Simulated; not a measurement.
# Timings for C2H4BrN: r²SCAN, CCSD(T) and more

C2H4BrN (SMILES NC=CBr) has 8 atoms, and is taken here as neutral and with spin multiplicity 1. A run at the CCSD(T)/def2-TZVP level (165 basis functions) took 79 s, on 2 threads of an Intel Xeon at 2.5 GHz (Skylake/Cascade Lake). Every run below took under five minutes.

Neighbour distances include: C–Br 1.91 Å, C–N 1.37 Å, C–C 1.33 Å, N–H 1.00 to 1.01 Å. Single points, run with an electronic-structure code. Hardware for each run: 2 threads of an Intel Xeon at 2.5 GHz (Skylake/Cascade Lake).

| Method | Basis | Energy (hartree) | HOMO–LUMO gap (eV) | Wall time | Notes |
| --- | --- | --- | --- | --- | --- |
| r²SCAN-D4 | def2-SVP (94 functions) | −2707.00877 | 5.01 | 2.3 s | no search from other starts |
| HF | STO-3G (37 functions) | −2675.48730 | – | 0.48 s |  |

No cost ratio is given, since the runs differ in settings.

Another geometry was used too. Neighbour distances include: C–Br 1.91 Å, C–N 1.37 Å, C–C 1.34 Å, N–H 1.01 to 1.02 Å. Single point, computed with an electronic-structure code. Settings: def2-TZVP (165 functions). CCSD(T) (12 frozen orbitals) took 79 s on 2 threads of an Intel Xeon at 2.5 GHz (Skylake/Cascade Lake). Result: energy −2705.81698 hartree, correlation energy −0.86126 hartree.

The CCSD(T)/def2-TZVP run was launched with `dft run input.yaml --threads 2 --pin off --max-ram 5220MiB --events-out events.jsonl --progress --plain --runs-dir runs`.

Each time is the wall time of a single run on a shared host, where other jobs can slow it. The times of the program are those of a development build of December 2026. Unless noted, its times include a search for a lower state from other starts. The results hold for the settings shown, and need not be converged.
